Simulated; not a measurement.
# CsSn4 at 2 levels of theory: results, times and hardware

The system is a crystal of composition CsSn4. A run at the r²SCAN level (5 atoms, 6×6×4 k mesh) needed 21 s, on 1 thread of an Arm Neoverse V2. Every run below took under five minutes.

Starting cell: 10 atoms, space group P6/mmm, edges of 6.918, 6.918 and 9.726 Å, angles of 90°, 90° and 120°, 40.31 Å³ per atom. Relaxation of cell and atoms, computed with an electronic-structure code. Settings: plane waves to 420 eV with PAW; a 3×3×2 k mesh; no spin polarisation. PBE took 2.5 min on 1 thread of an Arm Neoverse V2. Result: relaxed volume 37.20 Å³/atom, no gap.

Another cell: 5 atoms, space group P6/mmm, edges of 5.252, 5.252 and 8.374 Å, angles of 90°, 90° and 120°, 40.01 Å³ per atom. Single point with forces and stress, computed with an electronic-structure code. Settings: plane waves to 500 eV with PAW; a 6×6×4 k mesh; no spin polarisation. r²SCAN took 21 s on 1 thread of an Arm Neoverse V2. Result: no gap, pressure −0.9 GPa, largest force 0.149 eV/Å.

The r²SCAN run was launched with `dft run input.yaml --threads 1 --pin off --max-ram 2560MiB --backend cpu --events-out ev --progress --plain --runs-dir out`.

Times are wall-clock times, each measured once on a shared host, where other jobs can slow it. The program was a development build of December 2026, and later builds may differ in speed. Results belong to these settings; their convergence is not shown here.
